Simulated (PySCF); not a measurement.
How long does PBE0 take for C7H12BF?

C7H12BF (SMILES C=CCC1CBCC1F) has 21 atoms, and is taken here as neutral and with spin multiplicity 1. An NMR calculation at the PBE0/pcSseg-1 level (213 basis functions) took 79 s in PySCF, on 1 thread of an Arm Neoverse N1.

Neighbour distances include: C–F 1.39 Å, C–C 1.33 to 1.54 Å, B–C 1.57 Å, C–H 1.09 to 1.11 Å. NMR calculations, computed with PySCF 2.14.0 (with in-house routines). Settings: pcSseg-1 (213 functions); density fitting. Each one ran with 1 thread of an Arm Neoverse N1.

Method   Mean C shielding (ppm)  Mean H shielding (ppm)  HOMO–LUMO gap (eV)  Wall time  Notes
PBE0     108.3                   27.65                   6.60                79 s       continuum solvent, dichloromethane
ωB97X-D  109.0                   27.92                   10.23               95 s

No ratio is drawn from the two times, since the runs differ in settings.

Times are wall-clock times, each measured once on a shared host, where other jobs can slow it. Results belong to these settings; their convergence is not shown here.
